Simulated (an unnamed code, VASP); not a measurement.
# KAuS: results and run times by method

The system is a crystal of composition KAuS. A run at the HSE06 level (6 atoms, 2×2×2 k mesh) took 8.2 min in VASP, with 1 MPI rank on an Intel Xeon Platinum 8488C (Sapphire Rapids).

Cell: 6 atoms, space group Cmcm, edges of 5.036, 5.036 and 6.684 Å, angles of 90°, 90° and 102.3°, 27.60 Å³ per atom. Single points with forces and stress, run with VASP 6.6.1. Settings: no spin polarisation.
- PBE (plane waves to 500 eV with PAW (Au, K_sv, S); 6×6×6 mesh): 3.4 min with 1 MPI rank on an Intel Xeon Platinum 8488C (Sapphire Rapids); gap 2.15 eV, pressure 1.3 GPa, largest force 0.084 eV/Å
- r²SCAN (plane waves to 550 eV with PAW (Au, K_sv, S); 4×4×4 mesh): 5.4 min with 1 MPI rank on an Intel Xeon; gap 2.50 eV, pressure −0.1 GPa, largest force 0.031 eV/Å
- HSE06 (plane waves to 400 eV with PAW (Au, K_sv, S); 2×2×2 mesh): 8.2 min with 1 MPI rank on an Intel Xeon Platinum 8488C (Sapphire Rapids); gap 3.09 eV, pressure 0.7 GPa, largest force 0.122 eV/Å

No ratio to PBE is drawn for r²SCAN or HSE06, since the runs differ in hardware or settings. The times of r²SCAN and HSE06 include a first step with PBE, which took 81 s and 30 s.

Starting cell: 6 atoms, space group Cmcm, edges of 5.046, 5.046 and 6.685 Å, angles of 90°, 90° and 102.5°, 27.69 Å³ per atom. Relaxations of cell and atoms, run with the unnamed code. Settings: a 6×6×4 k mesh; no spin polarisation. Each one ran with 1 thread of an Arm Neoverse V1.
- PBE (plane waves to 420 eV with PAW; also fields on a grid): relaxed volume 29.81 Å³/atom, gap 2.14 eV
- r²SCAN (plane waves to 500 eV with PAW): relaxed volume 27.64 Å³/atom, gap 2.49 eV

Each step of the HSE06 run was launched with `mpirun -np 1 vasp_std > vasp.out`.

Each time is the wall time of a single run on a host shared with other jobs, which makes it rough. The unnamed code was a development build of December 2026. Gaps are read on the k mesh, which can miss the band edges. Results belong to these settings; their convergence is not shown here.
